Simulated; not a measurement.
# Timings for InGaAsP: PBEsol and HSE06

The system is a periodic cell of composition InGaAsP. A run at the HSE06 level (64 atoms, 1×1×1 k mesh) needed 74 s, on one NVIDIA H100 GPU and 4 threads of an AMD EPYC 7R13 (Zen 3). Every run below took under five minutes.

Cell: 64 atoms, space group P1, edges of 11.530 Å, angles of 90°, 23.95 Å³ per atom. Single point with forces, populations and analysis of states, run with an electronic-structure code. Settings: plane waves to 420 eV with PAW; a 1×1×1 k mesh; no spin polarisation. HSE06 took 74 s on one NVIDIA H100 GPU and 4 threads of an AMD EPYC 7R13 (Zen 3). Result: gap 1.23 eV, largest force 0.121 eV/Å.

Starting cell: 64 atoms, space group P1, edges of 11.538 Å, angles of 90°, 24.00 Å³ per atom. Relaxation of the atoms and part of the cell, run with an electronic-structure code. Further output: populations and fields on a grid. Settings: plane waves to 420 eV with PAW; a 1×1×1 shifted k mesh; no spin polarisation; symmetry off. PBEsol took 19 s on one NVIDIA H100 GPU and 4 threads of an AMD EPYC 7R13 (Zen 3). Result: relaxed volume 23.95 Å³/atom, gap 1.29 eV.

The HSE06 run was launched with `dft run in.yaml --threads 4 --pin off --max-ram 38950MiB --runs-dir r --events-out ev --progress --plain --backend cuda --devices 0, --max-vram 37GiB`.

Times are wall-clock times, each measured once on a host shared with other jobs, which makes it rough. Other jobs may have used the GPU too. The times of the program are those of a development build of December 2026. Gaps are read on the k mesh, which can miss the band edges. Results belong to these settings; their convergence is not shown here.
